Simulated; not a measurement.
# How long does RPA@PBE take for LiI2?

LiI2 has 3 atoms, and is taken here with a charge of −1 and with spin multiplicity 5, which need not be its ground state. A run at the RPA@PBE/def2-TZVPD level (135 basis functions) took 4.3 s, on 4 threads of an Arm Neoverse V2, building on an earlier run.

No bond of normal length joins Li, I and I, which come within 5.38 Å. Single points, run with an electronic-structure code. Settings: unrestricted; no search from other starts. Hardware for each run: 4 threads of an Arm Neoverse V2.

| Method | Basis | Energy (hartree) | Correlation energy (hartree) | Wall time | Notes |
| --- | --- | --- | --- | --- | --- |
| LDA | def2-TZVPD (135 functions) | −601.85098 | – | 10 s | core potential; started from an earlier run |
| PBE-D4 | def2-TZVPD (135 functions) | −602.79657 | – | 3.9 s | core potential; started from an earlier run |
| r²SCAN-D4 | def2-TZVPD (135 functions) | −603.06703 | – | 39 s | core potential; started from an earlier run |
| HF | STO-3G (59 functions) | −13708.54282 | – | 1.9 s |  |
| BHLYP-D4 | def2-TZVPD (135 functions) | −602.74970 | – | 19 s | core potential; started from an earlier run |
| PBE0-D4 | def2-TZVPD (135 functions) | −602.85266 | – | 6.0 s | core potential; started from an earlier run |
| ωB97M-V | def2-TZVPD (135 functions) | −602.78638 | – | 27 s | core potential; started from an earlier run |
| PBE-QIDH | def2-TZVPD (135 functions) | −602.54441 | – | 31 s | 8 frozen orbitals; core potential; started from an earlier run |
| MP2 | def2-TZVPD (135 functions) | −601.70517 | −0.97056 | 28 s | 8 frozen orbitals; core potential; started from an earlier run |
| RPA@PBE | def2-TZVPD (135 functions) | −601.99779 | −1.29204 | 4.3 s | 8 frozen orbitals; core potential; started from an earlier run |

No ratio to PBE-D4/def2-TZVPD is drawn for the higher levels, because of a start from an earlier run. The highest filled level lies above zero in at least one run, where the extra charge is then held only by the finite basis.

The RPA@PBE/def2-TZVPD run was launched with `dft run in.yaml --threads 4 --pin off --events-out ev --progress --plain --max-ram 3916MiB`.

Each time is the wall time of a single run on a shared host, where other jobs can slow it. The program was a development build of December 2026, and later builds may differ in speed. The results hold for the settings shown, and need not be converged.
